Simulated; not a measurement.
# Si2O3: results and run times by method

Si2O3 has 5 atoms, and is taken here as neutral and with spin multiplicity 1. A run at the CCSD(T)/def2-TZVPP level (177 basis functions) finished in 30 s, on 4 threads of an Arm Neoverse V1, building on an earlier run. Every run below took under a minute.

Neighbour distances: Si–O 1.71 Å, O–O 1.49 Å. Single points, computed with an electronic-structure code. Settings: no search from other starts; started from an earlier run. Hardware for each run: 4 threads of an Arm Neoverse V1.

| Method | Basis | Energy (hartree) | Correlation energy (hartree) | HOMO–LUMO gap (eV) | Dipole (D) | Wall time | Notes |
| --- | --- | --- | --- | --- | --- | --- | --- |
| BLYP-D4 | def2-TZVP (167 functions) | −804.82062 | – | 3.72 | – | 1.1 s |  |
| PBE-D4 | def2-TZVP (167 functions) | −804.30032 | – | 3.70 | 1.43 | 1.4 s | also forces |
| B97M-V | def2-TZVP (167 functions) | −804.58553 | – | 4.15 | – | 4.3 s |  |
| r²SCAN-D4 | def2-TZVP (167 functions) | −804.64339 | – | 4.02 | – | 2.5 s |  |
| PBE0-D4 | def2-TZVP (167 functions) | −804.32107 | – | 5.66 | – | 1.8 s |  |
| CCSD(T) | def2-TZVPP (177 functions) | −803.53360 | −0.95379 | – | – | 30 s | 13 frozen orbitals |

No ratio to PBE-D4/def2-TZVP is drawn for the higher levels, since the runs differ in settings.

The CCSD(T)/def2-TZVPP run was launched with `dft run in.yaml --threads 4 --pin off --events-out ev --progress --plain --max-ram 4787MiB`.

Times are wall-clock times, each measured once on a host shared with other jobs, which makes it rough. The program was a development build of December 2026, and later builds may differ in speed. The results hold for the settings shown, and need not be converged.
